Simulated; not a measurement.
# TaSiH2 at 11 levels of theory: results, times and hardware

TaSiH2 has 4 atoms, and is taken here as neutral and with spin multiplicity 2. A run at the CCSD(T)/def2-SVP level (60 basis functions) needed 3.3 s, on 1 thread of an Arm Neoverse V1. Every run below took under five minutes.

Neighbour distances: Ta–Si 2.36 Å, Si–H 1.51 to 1.57 Å. The geometry need not be a minimum. Single points, computed with an electronic-structure code. Settings: def2-SVP (60 functions); core potential. Each one ran with 1 thread of an Arm Neoverse V1.

| Method | Energy (hartree) | Correlation energy (hartree) | Wall time | Notes |
| --- | --- | --- | --- | --- |
| PBE | −347.29994 | – | 43 s | unrestricted |
| revPBE | −347.43138 | – | 38 s | unrestricted |
| r²SCAN | −347.41785 | – | 2.0 min | unrestricted |
| HF | −346.22683 | – | 14 s | unrestricted |
| B3LYP | −347.46037 | – | 28 s | unrestricted |
| HSE06 | −347.27344 | – | 29 s | unrestricted |
| PBE0 | −347.28040 | – | 28 s | unrestricted |
| B2PLYP | −347.08515 | – | 75 s | 9 frozen orbitals; unrestricted |
| RPA@PBE | −346.56860 | −0.38835 | 53 s | 9 frozen orbitals; unrestricted |
| SC-NEVPT2(9,9) | −346.39905 | – | 1.9 min | frozen core; restricted open-shell |
| CCSD(T) | −346.44631 | −0.21948 | 3.3 s | 9 frozen orbitals; unrestricted; no search from other starts |

No ratio to PBE is drawn for the higher levels, because of different settings or searches for a lower state. ⟨S²⟩ of the unrestricted determinant reaches 2.29, against 0.75 for a pure spin state. The T1 diagnostic reaches 0.081, so coupled cluster is less dependable here than usual.

The CCSD(T) run was launched with `dft run in.yaml --threads 1 --pin off --events-out ev --progress --plain --max-ram 2393MiB`.

Each time is the wall time of a single run on a shared host, where other jobs can slow it. The times of the program are those of a development build of December 2026. Unless noted, its times include a search for a lower state from other starts. The results hold for the settings shown, and need not be converged.
